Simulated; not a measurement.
C3H8Zn at 11 levels of theory: results, times and hardware

C3H8Zn (SMILES C[CH2][Zn][CH3]) has 12 atoms, and is taken here as neutral and with spin multiplicity 1. A run at the CCSD(T)/def2-TZVPP level (269 basis functions) finished in 4.0 s, on one NVIDIA H100 GPU and 2 threads of an AMD EPYC 7R13 (Zen 3).

Neighbour distances: Zn–C 1.94 to 1.96 Å, C–C 1.53 Å, C–H 1.09 to 1.10 Å. Single points, computed with an electronic-structure code.

Method     Basis                       Energy (hartree)  Correlation energy (hartree)  HOMO–LUMO gap (eV)  Dipole (D)  Wall time  Hardware                                            Notes
LDA        def2-TZVPP (269 functions)  −1894.51840       –                             4.93                –           3.2 s      2 threads, AMD EPYC 7R13 (Zen 3)
revPBE-D4  def2-TZVPP (269 functions)  −1898.42892       –                             5.00                –           5.6 s      2 threads, AMD EPYC 7R13 (Zen 3)
B97M-V     def2-TZVPP (269 functions)  −1898.20728       –                             5.25                –           24 s       2 threads, AMD EPYC 7R13 (Zen 3)
r²SCAN-D4  def2-TZVPP (269 functions)  −1898.47155       –                             5.53                0.11        15 s       2 threads, AMD EPYC 7R13 (Zen 3)                    also forces
HSE06-D4   def2-TZVPP (269 functions)  −1898.15644       –                             6.05                –           8.0 s      2 threads, AMD EPYC 7R13 (Zen 3)
PBE0-D4    def2-TZVPP (269 functions)  −1898.16652       –                             6.80                –           11 s       2 threads, AMD EPYC 7R13 (Zen 3)
ωB97X-V    def2-TZVPP (269 functions)  −1898.35782       –                             10.77               –           20 s       2 threads, AMD EPYC 7R13 (Zen 3)
PBE-QIDH   def2-TZVPP (269 functions)  −1897.89871       –                             –                   –           13 s       2 threads, AMD EPYC 7R13 (Zen 3)                    12 frozen orbitals
MP2        def2-QZVPP (511 functions)  −1897.25900       −1.13018                      –                   –           4.1 s      1 × NVIDIA H100 + 2 threads, AMD EPYC 7R13 (Zen 3)  12 frozen orbitals
RPA@PBE    def2-TZVPP (269 functions)  −1897.59506       −1.57765                      –                   –           13 s       2 threads, AMD EPYC 7R13 (Zen 3)                    12 frozen orbitals
CCSD(T)    def2-TZVPP (269 functions)  −1897.16998       −1.08825                      –                   –           4.0 s      1 × NVIDIA H100 + 2 threads, AMD EPYC 7R13 (Zen 3)  12 frozen orbitals

No ratio to LDA/def2-TZVPP is drawn for the higher levels, because of different hardware or settings or possibly different loads on the hosts. A busy host probably lengthened the runs of r²SCAN-D4/def2-TZVPP and PBE0-D4/def2-TZVPP.

The CCSD(T)/def2-TZVPP run was launched with:
    dft run in.yaml --threads 2 --pin off --events-out ev --progress --plain --max-ram 20480MiB --backend cuda --devices 0, --max-vram 18GiB

Times are wall-clock times, each measured once on a host shared with other jobs, which makes it rough. Other jobs may have used the GPU too. The times of the program are those of a development build of December 2026. Unless noted, its times include a search for a lower state from other starts. The results hold for the settings shown, and need not be converged.
